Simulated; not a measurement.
# How long does r²SCAN take for InAlBBrF?

InAlBBrF has 5 atoms, and is taken here with a charge of +1 and with spin multiplicity 3, which need not be its ground state. A run at the r²SCAN-D4/def2-SVP level (104 basis functions) took 5.4 s, on 2 threads of an Arm Neoverse V1. Every run below took under ten seconds.

Neighbour distances: In–Br 2.89 Å, B–Br 1.93 Å, Al–F 1.64 Å, Al–B 1.94 Å. Single points, computed with an electronic-structure code. Settings: unrestricted. Each run used 2 threads of an Arm Neoverse V1.

| Method | Basis | Energy (hartree) | Wall time | Notes |
| --- | --- | --- | --- | --- |
| r²SCAN-D4 | def2-SVP (104 functions) | −3130.68614 | 5.4 s | no search from other starts; core potential |
| HF | STO-3G (64 functions) | −8588.81627 | 4.8 s |  |

No cost ratio is given, since the runs differ in settings.

The r²SCAN-D4/def2-SVP run was launched with `dft run input.yaml --threads 2 --pin off --max-ram 4350MiB --events-out events.jsonl --progress --plain --runs-dir runs`.

Each time is the wall time of a single run on a shared host, where other jobs can slow it. The times of the program are those of a development build of December 2026. Unless noted, its times include a search for a lower state from other starts. The results hold for the settings shown, and need not be converged.
